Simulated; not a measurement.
# How long does HSE06 take for Ta8O20F?

The system is a supercell of composition Ta8O20F with a charge of −1 per cell. A run at the HSE06 level (29 atoms, 1×1×1 shifted k mesh) took 12 s, on one NVIDIA H100 GPU and 2 threads of an AMD EPYC 7R13 (Zen 3). Every run below took under a minute.

Cell: 29 atoms, edges of 12.505, 6.727 and 13.272 Å, angles of 68.6°, 30.1° and 81.3°, 16.82 Å³ per atom. Single points with forces, computed with an electronic-structure code. Settings: no spin polarisation. Hardware for each run: one NVIDIA H100 GPU and 2 threads of an AMD EPYC 7R13 (Zen 3).

| Method | Basis | k mesh | Gap (eV) | Largest force (eV/Å) | Wall time |
| --- | --- | --- | --- | --- | --- |
| PBEsol | PAW (an earlier set), 420 eV | 2×2×2 shifted | 3.23 | 0.093 | 7.8 s |
| r²SCAN | PAW (an earlier set), 500 eV | 1×1×1 shifted | 3.78 | 0.121 | 3.6 s |
| HSE06 | PAW (an earlier set), 420 eV | 1×1×1 shifted | 4.85 | 0.249 | 12 s |

No ratio to PBEsol is drawn for r²SCAN or HSE06, since the runs differ in settings.

Times are wall-clock times, each measured once on a shared host, where other jobs can slow it. Other jobs may have used the GPU too. The program was a development build of December 2026, and later builds may differ in speed. Gaps lie between the cell's highest filled and lowest empty level on the k mesh. The 1×1×1 mesh is coarse, and a denser one would cost more. The results hold for the settings shown, and need not be converged.
